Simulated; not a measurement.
# What HF and r²SCAN cost for C6H5FN2

C6H5FN2 (SMILES C=Cc1cnnc(F)c1) has 14 atoms, and is taken here as neutral and with spin multiplicity 1. A run at the r²SCAN-D4/def2-SVP level (151 basis functions) took 2.5 s, on 4 threads of an Arm Neoverse V1. Every run below took under ten seconds.

Neighbour distances include: C–F 1.34 Å, N–N 1.30 Å, C–N 1.31 Å, C–C 1.33 to 1.45 Å. Single points, computed with an electronic-structure code. Each run used 4 threads of an Arm Neoverse V1.

| Method | Basis | Energy (hartree) | Wall time | Notes |
| --- | --- | --- | --- | --- |
| r²SCAN-D4 | def2-SVP (151 functions) | −440.36380 | 2.5 s | no search from other starts |
| HF | STO-3G (50 functions) | −432.75820 | 0.22 s |  |

No cost ratio is given, since the runs differ in settings.

The r²SCAN-D4/def2-SVP run was launched with `dft run input.yaml --threads 4 --pin off --max-ram 7830MiB --events-out events.jsonl --progress --plain --runs-dir runs`.

Each time is the wall time of a single run on a shared host, where other jobs can slow it. The times of the program are those of a development build of December 2026. Unless noted, its times include a search for a lower state from other starts. Results belong to these settings; their convergence is not shown here.
